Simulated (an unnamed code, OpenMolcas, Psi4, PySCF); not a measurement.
# The cost of calculations on C2H3BrO

C2H3BrO (SMILES CC(=O)Br) has 7 atoms, and is taken here as neutral and with spin multiplicity 1. A run at the CCSD(T)/def2-TZVPP level (183 basis functions) took 32 s in the unnamed code, on 4 threads of an Intel Xeon Platinum 8375C (Ice Lake).

Neighbour distances: C–Br 1.98 Å, C–O 1.18 Å, C–C 1.49 Å, C–H 1.09 Å. Single points, computed with the unnamed code. Each one ran with 4 threads of an Intel Xeon Platinum 8375C (Ice Lake).

| Method | Basis | Energy (hartree) | Correlation energy (hartree) | HOMO–LUMO gap (eV) | Dipole (D) | Wall time | Notes |
| --- | --- | --- | --- | --- | --- | --- | --- |
| LDA | def2-TZVPP (183 functions) | −2722.65193 | – | 4.53 | – | 0.75 s |  |
| BLYP-D4 | def2-TZVPP (183 functions) | −2727.46480 | – | 4.59 | – | 1.1 s |  |
| B97M-V | def2-TZVPP (183 functions) | −2726.98546 | – | 5.40 | – | 3.9 s |  |
| r²SCAN-D4 | def2-TZVPP (183 functions) | −2727.37360 | – | 5.15 | 2.87 | 2.3 s | also forces |
| HF | aug-cc-pVDZ (132 functions) | −2724.75850 | – | – | 3.10 | 4.4 s | also forces |
| HSE06-D4 | def2-TZVPP (183 functions) | −2726.99603 | – | 6.33 | – | 2.0 s |  |
| LC-ωPBE | def2-TZVPP (183 functions) | −2727.01100 | – | 12.25 | – | 1.5 s |  |
| PBE0-D4 | def2-TZVPP (183 functions) | −2726.99948 | – | 7.12 | – | 1.5 s |  |
| B2PLYP | def2-TZVPP (183 functions) | −2726.96725 | – | – | – | 3.2 s | 12 frozen orbitals |
| MP2 | def2-QZVPP (350 functions) | −2726.07863 | −1.19478 | – | – | 10 s | 12 frozen orbitals |
| RPA@PBE | def2-TZVPP (183 functions) | −2726.06861 | −1.29339 | – | – | 2.0 s | 12 frozen orbitals |
| CCSD(T) | def2-TZVPP (183 functions) | −2725.71641 | −0.88890 | – | – | 32 s | 12 frozen orbitals |

On like hardware and at like settings, B2PLYP/def2-TZVPP took about 2.7 times as long as BLYP-D4/def2-TZVPP, RPA@PBE/def2-TZVPP about 1.7 times and CCSD(T)/def2-TZVPP about 27 times. No ratio to BLYP-D4/def2-TZVPP is drawn for r²SCAN-D4/def2-TZVPP or MP2/def2-QZVPP, since the runs differ in settings.

Neighbour distances: C–Br 1.98 Å, C–O 1.18 Å, C–C 1.49 Å, C–H 1.09 Å. Single points, computed with Psi4 1.11. Settings: 6-31G* (80 functions).

| Method | Energy (hartree) | Correlation energy (hartree) | HOMO–LUMO gap (eV) | Dipole (D) | Hardware | Notes |
| --- | --- | --- | --- | --- | --- | --- |
| PBE | −2726.52882 | – | 4.66 | 2.78 | 1 thread, AMD EPYC 9R45 (Zen 5) |  |
| r²SCAN | −2726.98680 | – | 5.19 | 2.91 | 1 thread, AMD EPYC 9R45 (Zen 5) |  |
| HF | −2724.44724 | – | 14.94 | 3.11 | 1 thread, AMD EPYC 7R43 (Zen 3) |  |
| HSE06 | −2726.61602 | – | 6.40 | 2.87 | 1 thread, Intel Xeon Platinum 8488C (Sapphire Rapids) | also forces |
| DSD-PBEP86 | −2725.91075 | – | – | – | 1 thread, AMD EPYC 7R43 (Zen 3) | 12 frozen orbitals; density fitting for correlation |
| MP2 | −2725.13029 | −0.68305 | – | – | 1 thread, AMD EPYC 7R43 (Zen 3) | 12 frozen orbitals |
| MP3 | −2725.13447 | −0.68723 | – | – | 1 thread, AMD EPYC 7R43 (Zen 3) | 12 frozen orbitals |
| CCSD | −2725.14605 | −0.69881 | – | – | 1 thread, AMD EPYC 7R43 (Zen 3) | 12 frozen orbitals |

MP2 gives 98 % of the correlation energy of CCSD.

The geometry is the same as just above. Single points, computed with PySCF 2.14.0.

| Method | Basis | Energy (hartree) | Correlation energy (hartree) | HOMO–LUMO gap (eV) | Dipole (D) | Hardware | Notes |
| --- | --- | --- | --- | --- | --- | --- | --- |
| PBE | 6-31G* (80 functions) | −2726.52882 | – | 4.66 | 2.78 | 1 thread, Intel Xeon at 2.7 GHz |  |
| r²SCAN | 6-31G* (80 functions) | −2726.98662 | – | 5.19 | 2.91 | 1 thread, Intel Xeon at 2.7 GHz |  |
| B3LYP | 6-31G* (80 functions) | −2727.11942 | – | 6.68 | 2.84 | 1 thread, Intel Xeon at 2.7 GHz |  |
| B2PLYP | 6-31G* (80 functions) | −2726.53982 | – | – | – | 1 thread, Intel Xeon at 2.7 GHz | 12 frozen orbitals |
| MP2 | ma-def2-TZVP (175 functions) | −2750.48518 | −0.83296 | – | – | 1 thread, Intel Xeon at 2.5 GHz (Skylake/Cascade Lake) | 12 frozen orbitals; sfX2C; density fitting with def2-universal-jkfit |
| CCSD(T) | 6-31G* (80 functions) | −2725.16643 | −0.71919 | – | – | 1 thread, Intel Xeon at 2.7 GHz | 12 frozen orbitals |

The geometry is the same as just above. Single points, run with OpenMolcas 26.06. Settings: 6-31G* (80 functions). Each one ran with 1 thread of an Arm Neoverse V1.

| Method | Energy (hartree) | Correlation energy (hartree) | HOMO–LUMO gap (eV) | Dipole (D) | Notes |
| --- | --- | --- | --- | --- | --- |
| PBE | −2726.52882 | – | 4.66 | 2.78 | also forces |
| r²SCAN | −2726.98669 | – | 5.19 | 2.91 | also forces |
| HF | −2724.44724 | – | 14.94 | 3.11 | also forces |
| PBE0 | −2726.62152 | – | 7.20 | 2.88 | also forces |
| B2PLYP | −2726.53982 | – | – | – | 12 frozen orbitals |
| MP2 | −2725.13029 | −0.68305 | – | – | 12 frozen orbitals |
| CCSD(T) | −2725.16643 | −0.71919 | – | – | 12 frozen orbitals |

MP2 gives 95 % of the correlation energy of CCSD(T).

The CCSD(T)/def2-TZVPP run was launched with `dft run in.yaml --threads 4 --pin off --events-out ev --progress --plain --max-ram 10444MiB`.

Times are wall-clock times, each measured once on a shared host, where other jobs can slow it. The unnamed code was a development build of December 2026, and later builds may differ in speed. Unless noted, its times include a search for a lower state from other starts. Results belong to these settings; their convergence is not shown here.
